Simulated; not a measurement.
# Ge2O: results and run times by method

Ge2O has 3 atoms, and is taken here as neutral and with spin multiplicity 5, which need not be its ground state. A run at the CCSD(T)/def2-TZVPP level (127 basis functions) needed 34 s, on 4 threads of an Arm Neoverse N1, building on an earlier run.

Neighbour distances: Ge–Ge 2.55 Å, Ge–O 1.86 Å. Single points, run with an electronic-structure code. Settings: unrestricted; no search from other starts. Hardware for each run: 4 threads of an Arm Neoverse N1.

| Method | Basis | Energy (hartree) | Correlation energy (hartree) | Wall time | Notes |
| --- | --- | --- | --- | --- | --- |
| PBE-D4 | def2-TZVP (127 functions) | −4228.41845 | – | 2.5 s | started from an earlier run |
| revPBE-D4 | def2-TZVP (127 functions) | −4228.78497 | – | 2.6 s | started from an earlier run |
| r²SCAN-D4 | def2-TZVP (127 functions) | −4229.05833 | – | 7.0 s | started from an earlier run |
| HF | STO-3G (41 functions) | −4177.20494 | – | 0.76 s |  |
| BHLYP-D4 | def2-TZVP (127 functions) | −4229.03193 | – | 7.0 s | started from an earlier run |
| CAM-B3LYP-D4 | def2-TZVP (127 functions) | −4229.31946 | – | 8.5 s | started from an earlier run |
| LC-ωPBE | def2-TZVP (127 functions) | −4228.48591 | – | 11 s | started from an earlier run |
| MP2 | def2-TZVP (127 functions) | −4226.13677 | −0.62326 | 4.6 s | 19 frozen orbitals; started from an earlier run |
| RPA@PBE | def2-TZVP (127 functions) | −4226.43011 | −0.99456 | 3.7 s | 19 frozen orbitals; started from an earlier run |
| CCSD(T) | def2-TZVPP (127 functions) | −4226.17674 | −0.66324 | 34 s | 19 frozen orbitals; started from an earlier run |

No ratio to PBE-D4/def2-TZVP is drawn for the higher levels, because of different settings or a start from an earlier run. The T1 diagnostic reaches 0.046, so coupled cluster is less dependable here than usual.

The CCSD(T)/def2-TZVPP run was launched with `dft run in.yaml --threads 4 --pin off --events-out ev --progress --plain --max-ram 3916MiB`.

Times are wall-clock times, each measured once on a host shared with other jobs, which makes it rough. The times of the program are those of a development build of December 2026. The results hold for the settings shown, and need not be converged.
